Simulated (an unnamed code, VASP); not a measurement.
# The cost of calculations on NaMgI3

The system is a crystal of composition NaMgI3. A run at the HSE06 level (5 atoms, 2×2×2 k mesh) took 6.0 min in VASP, with 1 MPI rank on an AMD EPYC (Zen 3).

Cell: 5 atoms, space group Pm-3m, edges of 5.788 Å, angles of 90°, 38.79 Å³ per atom. Single points, computed with VASP 6.6.1. Settings: no spin polarisation.

| Method | Basis | k mesh | Gap (eV) | Pressure (GPa) | Wall time | Hardware | Notes |
| --- | --- | --- | --- | --- | --- | --- | --- |
| PBE | PAW (I, Mg, Na_pv), 600 eV | 4×4×4 | 1.20 | 0.3 | 68 s | 1 MPI rank, AMD EPYC (Zen 3) | also fields on a grid |
| r²SCAN | PAW (I, Mg, Na_pv), 520 eV | 4×4×4 | 1.79 | −0.1 | 2.2 min | 1 MPI rank, Intel Xeon 6975P-C (Granite Rapids) |  |
| HSE06 | PAW (I, Mg, Na_pv), 520 eV | 2×2×2 | 2.05 | 0.0 | 6.0 min | 1 MPI rank, AMD EPYC (Zen 3) | also fields on a grid |

No ratio to PBE is drawn for r²SCAN or HSE06, since the runs differ in hardware or settings. The times of r²SCAN and HSE06 include a first step with PBE, which took 28 s and 27 s. A busy host probably lengthened the run of r²SCAN.

Starting cell: 5 atoms, space group Pm-3m, edges of 5.722 Å, angles of 90°, 37.47 Å³ per atom. Relaxation of cell and atoms, run with the unnamed code. Settings: plane waves to 500 eV with PAW; a 4×4×4 k mesh; no spin polarisation; r²SCAN+rVV10. Result: relaxed volume 37.92 Å³/atom, gap 1.79 eV.

Each step of the HSE06 run was launched with `mpirun -np 1 vasp_std > vasp.out`.

Each time is the wall time of a single run on a host shared with other jobs, which makes it rough. Gaps are read on the k mesh, which can miss the band edges. Results belong to these settings; their convergence is not shown here.
